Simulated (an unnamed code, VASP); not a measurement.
# CuGaSe2: results and run times by method

The system is a crystal of composition CuGaSe2. A run at the HSE06 level (4 atoms, 4×4×2 k mesh) needed 23 min in VASP, with 1 MPI rank on an Intel Xeon.

Cell: 4 atoms, space group P-4m2, edges of 3.931, 3.931 and 5.642 Å, angles of 90°, 21.79 Å³ per atom. Single points with forces and stress, computed with VASP 6.6.1. Settings: plane waves to 520 eV with PAW (Cu, Ga_d, Se); no spin polarisation.

| Method | k mesh | Gap (eV) | Pressure (GPa) | Largest force (eV/Å) | Wall time | Hardware |
| --- | --- | --- | --- | --- | --- | --- |
| PBE | 6×6×4 | none | 2.8 | 0.155 | 52 s | 1 MPI rank, Intel Xeon |
| r²SCAN | 6×6×4 | 0.22 | 0.1 | 0.001 | 2.9 min | 1 MPI rank, Intel Xeon |
| HSE06 | 4×4×2 | 0.97 | 0.8 | 0.282 | 23 min | 1 MPI rank, Intel Xeon |
| HSE06 | 4×4×4 | 0.96 | 0.9 | 0.277 | 67 min | 1 MPI rank, AMD EPYC (Zen 5) |

At the same numerical settings on the same kind of machine, r²SCAN took about 3.3 times as long as PBE. No ratio to PBE is drawn for HSE06 (4×4×2 mesh) or HSE06 (4×4×4 mesh), since the runs differ in hardware or settings. r²SCAN gives a gap of 0.22 eV where PBE gives none. The times of r²SCAN, HSE06 (4×4×2 mesh) and HSE06 (4×4×4 mesh) include a first step with PBE, which took 38 s, 24 s and 26 s.

Starting cell: 8 atoms, space group P-4m2, edges of 3.996, 3.996 and 11.094 Å, angles of 90°, 22.14 Å³ per atom. Relaxation of cell and atoms, run with the unnamed code. Settings: plane waves to 500 eV with PAW; a 6×6×2 k mesh; no spin polarisation; r²SCAN+rVV10. Result: relaxed volume 22.20 Å³/atom, no gap.

Each step of the HSE06 (4×4×2 mesh) run was launched with `mpirun -np 1 vasp_std > vasp.out`.

Times are wall-clock times, each measured once on a host shared with other jobs, which makes it rough. The unnamed code was a development build of December 2026. Gaps are read on the k mesh, which can miss the band edges. The results hold for the settings shown, and need not be converged.
